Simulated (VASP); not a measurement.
# What PBE and r²SCAN cost for Zr6MnTe2

The system is a crystal of composition Zr6MnTe2. A run at the r²SCAN level (9 atoms, 6×6×8 k mesh) finished in 56 min in VASP, with 1 MPI rank on an AMD EPYC (Zen 5).

Cell: 9 atoms, space group P-62m, edges of 7.750, 7.750 and 3.743 Å, angles of 90°, 90° and 120°, 21.63 Å³ per atom. Single points with forces, stress and populations, computed with VASP 6.6.1. Settings: spin-polarised.

| Method | Basis | k mesh | Gap (eV) | Pressure (GPa) | Largest force (eV/Å) | Net moment (μB) | Wall time | Hardware | Notes |
| --- | --- | --- | --- | --- | --- | --- | --- | --- | --- |
| PBE | PAW (Mn_pv, Te, Zr_sv), 520 eV | 3×3×4 | none | −1.0 | 0.221 | 1.66 | 5.0 min | 1 MPI rank, Intel Xeon Platinum 8488C (Sapphire Rapids) | also fields on a grid |
| r²SCAN | PAW (Mn_pv, Te, Zr_sv), 550 eV | 6×6×8 | none | 0.0 | 0.013 | 2.55 | 56 min | 1 MPI rank, AMD EPYC (Zen 5) |  |

No cost ratio is given, since the runs differ in hardware and settings. The time of r²SCAN includes a first step with PBE, which took 16 min.

Each step of the r²SCAN run was launched with `mpirun -np 1 vasp_std > vasp.out`.

Times are wall-clock times, each measured once on a host shared with other jobs, which makes it rough. Results belong to these settings; their convergence is not shown here.
